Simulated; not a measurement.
# GaP: results and run times by method

The system is a periodic cell of composition GaP. A run at the HSE06 level (54 atoms, 1×1×1 shifted k mesh) took 46 s, on one NVIDIA H100 GPU and 2 threads of an AMD EPYC 7R13 (Zen 3). Every run below took under a minute.

Cell: 54 atoms, space group F-43m, edges of 11.537 Å, angles of 60°, 20.11 Å³ per atom. Single points with forces, populations and analysis of states, run with an electronic-structure code. Settings: a 1×1×1 shifted k mesh; no spin polarisation; symmetry off. Each one ran with one NVIDIA H100 GPU and 2 threads of an AMD EPYC 7R13 (Zen 3).
- PBEsol (plane waves to 420 eV with PAW; also stress): 14 s; gap 1.73 eV, largest force 0.028 eV/Å
- r²SCAN (plane waves to 500 eV with PAW): 17 s; gap 2.23 eV, largest force 0.034 eV/Å
- HSE06 (plane waves to 420 eV with PAW): 46 s; largest force 0.021 eV/Å

No ratio to PBEsol is drawn for r²SCAN or HSE06, since the runs differ in settings. At one k point in this cell, the results of HSE06 may be off.

The HSE06 run was launched with `dft run in.yaml --threads 2 --pin off --max-ram 20900MiB --runs-dir r --events-out ev --progress --plain --backend cuda --devices 0, --max-vram 18GiB`.

Times are wall-clock times, each measured once on a host shared with other jobs, which makes it rough. Other jobs may have used the GPU too. The program was a development build of December 2026, and later builds may differ in speed. Gaps are read on the k mesh, which can miss the band edges. The results hold for the settings shown, and need not be converged.
